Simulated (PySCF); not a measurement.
Timings for CH7ClO3Si3: BLYP and PBE0

CH7ClO3Si3 (SMILES C[SiH]1O[SiH2]O[SiH](Cl)O1) has 15 atoms, and is taken here as neutral and with spin multiplicity 1. An NMR calculation at the PBE0/pcSseg-1 level (199 basis functions) finished in 31 s in PySCF, on 1 thread of an Intel Xeon Platinum 8488C (Sapphire Rapids). Every run below took under a minute.

Neighbour distances include: Si–Cl 1.98 Å, Si–O 1.62 to 1.64 Å, Si–C 1.88 Å, Si–H 1.45 to 1.46 Å. NMR calculations, run with PySCF 2.14.0 (with in-house routines). Settings: density fitting. Each one ran with 1 thread of an Intel Xeon Platinum 8488C (Sapphire Rapids).

Method  Basis                      Mean C shielding (ppm)  Mean H shielding (ppm)  HOMO–LUMO gap (eV)  Wall time  Notes
BLYP    6-31++G** (202 functions)  188.7                   28.71                   6.39                47 s
PBE0    pcSseg-1 (199 functions)   184.6                   28.62                   9.35                31 s       also field gradients

No cost ratio is given, since the runs differ in settings.

Times are wall-clock times, each measured once on a host shared with other jobs, which makes it rough. The results hold for the settings shown, and need not be converged.
